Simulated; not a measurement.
# The cost of calculations on Ga16N15H

The system is a supercell of composition Ga16N15H with a charge of +1 per cell. A run at the HSE06 level (32 atoms, 1×1×1 shifted k mesh) finished in 93 s, on one NVIDIA H100 GPU and 2 threads of an AMD EPYC 7R13 (Zen 3), building on an earlier run.

Cell: 32 atoms, edges of 6.437, 6.437 and 10.486 Å, angles of 90°, 90° and 120°, 11.76 Å³ per atom. Single points with forces, computed with an electronic-structure code. Settings: a 1×1×1 shifted k mesh; spin-polarised; total moment held. Each one ran with one NVIDIA H100 GPU and 2 threads of an AMD EPYC 7R13 (Zen 3).

| Method | Basis | Gap (eV) | Largest force (eV/Å) | Net moment (μB) | Wall time | Notes |
| --- | --- | --- | --- | --- | --- | --- |
| PBE | PAW, 550 eV | 0.71 | 0.020 | 1.00 | 31 s |  |
| r²SCAN | PAW, 500 eV | 1.16 | 0.223 | 1.00 | 39 s |  |
| HSE06 | PAW, 420 eV | 1.73 | 0.311 | 1.00 | 93 s | started from an earlier run; also populations, field gradients and analysis of states |

No ratio to PBE is drawn for r²SCAN or HSE06, since the runs differ in settings. At one k point in this cell, the results of HSE06 may be off. A busy host probably lengthened the run of r²SCAN.

Each time is the wall time of a single run on a host shared with other jobs, which makes it rough. Other jobs may have used the GPU too. The times of the program are those of a development build of December 2026. With spin, its times can include a search for a lower state. Gaps lie between the cell's highest filled and lowest empty level on the k mesh. The 1×1×1 mesh is coarse, and a denser one would cost more. Results belong to these settings; their convergence is not shown here.
